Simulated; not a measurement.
# C5H9BOSi at 3 levels of theory: results, times and hardware

C5H9BOSi (SMILES BC1=C[SiH](OC)C=C1) has 17 atoms, and is taken here as neutral and with spin multiplicity 1. A run at the CCSD(T)/def2-SVP level (161 basis functions) took 2.5 min, on 2 threads of an Intel Xeon at 2.5 GHz (Skylake/Cascade Lake).

Neighbour distances include: Si–O 1.66 Å, Si–C 1.87 to 1.89 Å, C–O 1.40 Å, C–C 1.35 to 1.50 Å. Single points, computed with an electronic-structure code. Each run used 2 threads of an Intel Xeon at 2.5 GHz (Skylake/Cascade Lake).
- MP2 (def2-TZVPP, 385 functions; 12 frozen orbitals): 59 s; energy −584.41935 hartree, correlation energy −1.24629 hartree
- CCSD(T) (def2-SVP, 161 functions; 12 frozen orbitals): 2.5 min; energy −583.85709 hartree, correlation energy −1.12465 hartree

No ratio is drawn from the two times, since the runs differ in settings.

Another geometry was used too. Neighbour distances include: Si–O 1.62 Å, Si–C 1.88 to 1.89 Å, C–O 1.40 Å, C–C 1.33 to 1.47 Å. Single point, computed with an electronic-structure code. Settings: def2-SVP (161 functions); no search from other starts. r²SCAN-D4 took 8.1 s on 2 threads of an Intel Xeon at 2.5 GHz (Skylake/Cascade Lake). Result: energy −584.96343 hartree, HOMO–LUMO gap 2.76 eV.

The CCSD(T)/def2-SVP run was launched with `dft run input.yaml --threads 2 --pin off --max-ram 5220MiB --events-out events.jsonl --progress --plain --runs-dir runs`.

Times are wall-clock times, each measured once on a host shared with other jobs, which makes it rough. The program was a development build of December 2026, and later builds may differ in speed. Unless noted, its times include a search for a lower state from other starts. The results hold for the settings shown, and need not be converged.
